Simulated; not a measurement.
# The cost of calculations on C6O6V

C6O6V has 13 atoms, and is taken here with a charge of −1 and with spin multiplicity 1. A run at the PBE0-D4/def2-TZVP level (417 basis functions) needed 14 s, on 4 threads of an Intel Xeon Platinum 8375C (Ice Lake). Every run below took under a minute.

Neighbour distances: V–C 1.99 Å, C–O 1.16 Å. Single points, computed with an electronic-structure code. Settings: def2-TZVP (417 functions); no search from other starts. Each run used 4 threads of an Intel Xeon Platinum 8375C (Ice Lake).
- PBE-D4 (started from an earlier run): 6.0 s; energy −1623.57577 hartree, HOMO–LUMO gap 2.81 eV
- r²SCAN-D4 (started from an earlier run): 10 s; energy −1624.12608 hartree, HOMO–LUMO gap 3.03 eV
- PBE0-D4: 14 s; energy −1623.49653 hartree, HOMO–LUMO gap 4.46 eV

No ratio to PBE-D4 is drawn for r²SCAN-D4 or PBE0-D4, because of different settings or a start from an earlier run.

The PBE0-D4 run was launched with `dft run in.yaml --threads 4 --pin off --events-out ev --progress --plain --max-ram 9574MiB`.

Each time is the wall time of a single run on a shared host, where other jobs can slow it. The times of the program are those of a development build of December 2026. The results hold for the settings shown, and need not be converged.
